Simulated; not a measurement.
InSiNH4Cl at 4 levels of theory: results, times and hardware

InSiNH4Cl has 8 atoms, and is taken here with a charge of +1 and with spin multiplicity 1. A run at the CCSD(T)/def2-SVP level (96 basis functions) needed 25 s, on 1 thread of an AMD EPYC (Zen 3). Every run below took under a minute.

Neighbour distances include: In–Cl 3.03 Å, Si–Cl 2.10 Å, Si–N 1.78 Å, Si–H 1.48 Å. Single points, run with an electronic-structure code. Settings: core potential. Each one ran with 1 thread of an AMD EPYC (Zen 3).

Method   Basis                       Energy (hartree)  Correlation energy (hartree)  HOMO–LUMO gap (eV)  Wall time  Notes
PBE0     def2-TZVPD (218 functions)  −996.58432        –                             6.17                40 s       also forces
MP2      def2-TZVPP (221 functions)  −995.17512        −0.78675                      –                   24 s       15 frozen orbitals
CCSD(T)  def2-SVP (96 functions)     −994.57896        −0.52299                      –                   25 s       15 frozen orbitals

No ratio to PBE0/def2-TZVPD is drawn for MP2/def2-TZVPP or CCSD(T)/def2-SVP, since the runs differ in settings.

Another geometry was used too. Neighbour distances include: In–Cl 2.76 Å, Si–Cl 2.08 Å, Si–N 1.76 Å, Si–H 1.46 Å. Single point, computed with an electronic-structure code. Settings: def2-SVP (96 functions); no search from other starts; core potential. r²SCAN-D4 took 7.2 s on 1 thread of an AMD EPYC (Zen 3). Result: energy −996.56774 hartree, HOMO–LUMO gap 4.91 eV.

The CCSD(T)/def2-SVP run was launched with:
    dft run input.yaml --threads 1 --pin off --max-ram 2610MiB --events-out events.jsonl --progress --plain --runs-dir runs

Times are wall-clock times, each measured once on a shared host, where other jobs can slow it. The program was a development build of December 2026, and later builds may differ in speed. Unless noted, its times include a search for a lower state from other starts. The results hold for the settings shown, and need not be converged.
